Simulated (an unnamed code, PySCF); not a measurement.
# What r²SCAN cost for Si3H7OF

Si3H7OF (SMILES F[SiH2][SiH2]O[SiH3]) has 12 atoms, and is taken here as neutral and with spin multiplicity 1.

Neighbour distances: Si–Si 2.30 Å, Si–F 1.62 Å, Si–O 1.62 Å, Si–H 1.46 to 1.47 Å. Single points, computed with the unnamed code. Each one ran with 2 threads of an Intel Xeon 6975P-C (Granite Rapids).
- r²SCAN-D4 (def2-SVP, 117 functions; no search from other starts): 2.0 s; energy −1047.28004 hartree, HOMO–LUMO gap 5.63 eV
- HF (STO-3G, 44 functions): 0.24 s; energy −1032.81611 hartree

No cost ratio is given, since the runs differ in settings.

Another geometry was used too. Neighbour distances: Si–Si 2.29 Å, Si–F 1.62 Å, Si–O 1.62 to 1.63 Å, Si–H 1.46 to 1.47 Å. NMR calculation with field gradients and fields on a grid, run with PySCF 2.14.0 (with in-house routines). Settings: pcSseg-1 (141 functions); density fitting; PBE0. Result: mean H shielding 26.35 ppm, HOMO–LUMO gap 7.04 eV.

The r²SCAN-D4/def2-SVP run was launched with `dft run input.yaml --threads 2 --pin off --max-ram 4350MiB --events-out events.jsonl --progress --plain --runs-dir runs`.

Times are wall-clock times, each measured once on a shared host, where other jobs can slow it. The unnamed code was a development build of December 2026, and later builds may differ in speed. Unless noted, its times include a search for a lower state from other starts. The results hold for the settings shown, and need not be converged.
